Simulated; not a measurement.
# Timings for HfZr27O54Cl4: PBE, HSE06 and more

The system is a slab of composition HfZr27O54Cl4. A run at the HSE06-D3(BJ) level (86 atoms, 1×1×1 k mesh) finished in 23 s, on one NVIDIA H100 GPU and 4 threads of an AMD EPYC 7R13 (Zen 3).

Cell: 86 atoms, edges of 10.798, 10.798 and 22.847 Å, angles of 90°, 90° and 60°. Single points, computed with an electronic-structure code. Settings: a 1×1×1 k mesh; no spin polarisation. Each one ran with one NVIDIA H100 GPU and 4 threads of an AMD EPYC 7R13 (Zen 3).
- PBE (plane waves to 420 eV with PAW; also forces): 5.5 s; gap 3.40 eV, largest force 0.588 eV/Å
- r²SCAN (plane waves to 500 eV with PAW; also forces): 8.4 s; gap 3.90 eV, largest force 0.564 eV/Å
- HSE06-D3(BJ) (plane waves to 420 eV with PAW): 23 s; gap 4.92 eV

No ratio to PBE is drawn for r²SCAN or HSE06-D3(BJ), since the runs differ in settings. The gap is 1.52 eV wider with HSE06-D3(BJ) than with PBE. The forces show that the atoms are well away from equilibrium.

Times are wall-clock times, each measured once on a shared host, where other jobs can slow it. Other jobs may have used the GPU too. The program was a development build of December 2026, and later builds may differ in speed. Gaps lie between the cell's highest filled and lowest empty level on the k mesh. The results hold for the settings shown, and need not be converged.
